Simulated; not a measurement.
# How long does HSE06 take for Mg32O31?

The system is a supercell of composition Mg32O31 with a charge of +1 per cell. A run at the HSE06 level (63 atoms, 1×1×1 k mesh) took 38 s, on one NVIDIA H100 GPU and 2 threads of an AMD EPYC 7R13 (Zen 3).

Cell: 63 atoms, edges of 8.429 Å, angles of 90°, 9.51 Å³ per atom. Single points with forces, populations and analysis of states, run with an electronic-structure code. Settings: spin-polarised. Each one ran with one NVIDIA H100 GPU and 2 threads of an AMD EPYC 7R13 (Zen 3).

| Method | Basis | k mesh | Gap (eV) | Largest force (eV/Å) | Net moment (μB) | Wall time | Notes |
| --- | --- | --- | --- | --- | --- | --- | --- |
| PBE | PAW, 420 eV | 1×1×1 shifted | 1.51 | 0.078 | 1.00 | 3.8 s | symmetry off |
| PBEsol | PAW, 420 eV | 1×1×1 | 1.26 | 0.083 | 1.00 | 7.8 s |  |
| r²SCAN | PAW, 500 eV | 1×1×1 shifted | 1.87 | 0.038 | 1.00 | 12 s | symmetry off |
| HSE06 | PAW, 420 eV | 1×1×1 | 2.34 | 0.156 | 1.00 | 38 s |  |

No ratio to PBE is drawn for r²SCAN or HSE06, since the runs differ in settings. The gap is 1.08 eV wider with HSE06 than with PBEsol.

The HSE06 run was launched with `dft run in.yaml --threads 2 --pin off --max-ram 20900MiB --runs-dir r --events-out ev --progress --plain --backend cuda --devices 0, --max-vram 18GiB`.

Each time is the wall time of a single run on a shared host, where other jobs can slow it. Other jobs may have used the GPU too. The program was a development build of December 2026, and later builds may differ in speed. With spin, its times can include a search for a lower state. Gaps lie between the cell's highest filled and lowest empty level on the k mesh. The 1×1×1 mesh is coarse, and a denser one would cost more. Results belong to these settings; their convergence is not shown here.
